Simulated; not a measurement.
# The cost of calculations on C4H4ClF3O

C4H4ClF3O (SMILES C=C(CCl)OC(F)(F)F) has 13 atoms, and is taken here as neutral and with spin multiplicity 1. A run at the CCSD(T)/def2-SVP level (150 basis functions) finished in 58 s, on 4 threads of an Arm Neoverse V1. Every run below took under a minute.

Neighbour distances include: C–Cl 1.79 Å, C–F 1.33 to 1.34 Å, C–O 1.35 to 1.39 Å, C–C 1.33 to 1.50 Å. Single points, computed with an electronic-structure code. Each run used 4 threads of an Arm Neoverse V1.
- MP2 (def2-TZVPP, 346 functions; 13 frozen orbitals): 11 s; energy −988.50857 hartree, correlation energy −1.80323 hartree
- CCSD(T) (def2-SVP, 150 functions; 13 frozen orbitals): 58 s; energy −987.38853 hartree, correlation energy −1.47945 hartree

No cost ratio is given, since the runs differ in settings.

Another geometry was used too. Neighbour distances include: C–Cl 1.77 Å, C–F 1.33 to 1.34 Å, C–O 1.32 to 1.41 Å, C–C 1.32 to 1.50 Å. Single point, computed with an electronic-structure code. Settings: def2-SVP (150 functions); no search from other starts. r²SCAN-D4 took 2.1 s on 4 threads of an Arm Neoverse V1. Result: energy −988.94930 hartree.

The CCSD(T)/def2-SVP run was launched with `dft run input.yaml --threads 4 --pin off --max-ram 7830MiB --events-out events.jsonl --progress --plain --runs-dir runs`.

Times are wall-clock times, each measured once on a host shared with other jobs, which makes it rough. The times of the program are those of a development build of December 2026. Unless noted, its times include a search for a lower state from other starts. The results hold for the settings shown, and need not be converged.
